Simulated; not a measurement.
# Cs2PaF7 at 2 levels of theory: results, times and hardware

The system is a crystal of composition Cs2PaF7. A run at the r²SCAN level (20 atoms, 4×4×3 k mesh) finished in 4.1 min, on 1 thread of an Arm Neoverse V2.

Cell: 20 atoms, space group C2/c, edges of 8.081, 8.081 and 8.215 Å, angles of 119°, 119° and 53.3°, 18.07 Å³ per atom. Single points with forces, stress, populations and field gradients, run with an electronic-structure code. Settings: a 4×4×3 k mesh. Hardware for each run: 1 thread of an Arm Neoverse V2.

| Method | Basis | Gap (eV) | Pressure (GPa) | Largest force (eV/Å) | Wall time | Notes |
| --- | --- | --- | --- | --- | --- | --- |
| PBE+SOC | fully relativistic PAW, 420 eV | 3.81 | 2.5 | 0.040 | 13 min | noncollinear spin; also fields on a grid |
| r²SCAN | PAW, 500 eV | 4.49 | 0.2 | 0.192 | 4.1 min | no spin polarisation |

No ratio is drawn from the two times, since the runs differ in settings.

The r²SCAN run was launched with `dft run input.yaml --threads 1 --pin off --max-ram 3072MiB --backend cpu --events-out ev --progress --plain --runs-dir out`.

Each time is the wall time of a single run on a shared host, where other jobs can slow it. The program was a development build of December 2026, and later builds may differ in speed. With spin, its times can include a search for a lower state. Gaps are read on the k mesh, which can miss the band edges. Results belong to these settings; their convergence is not shown here.
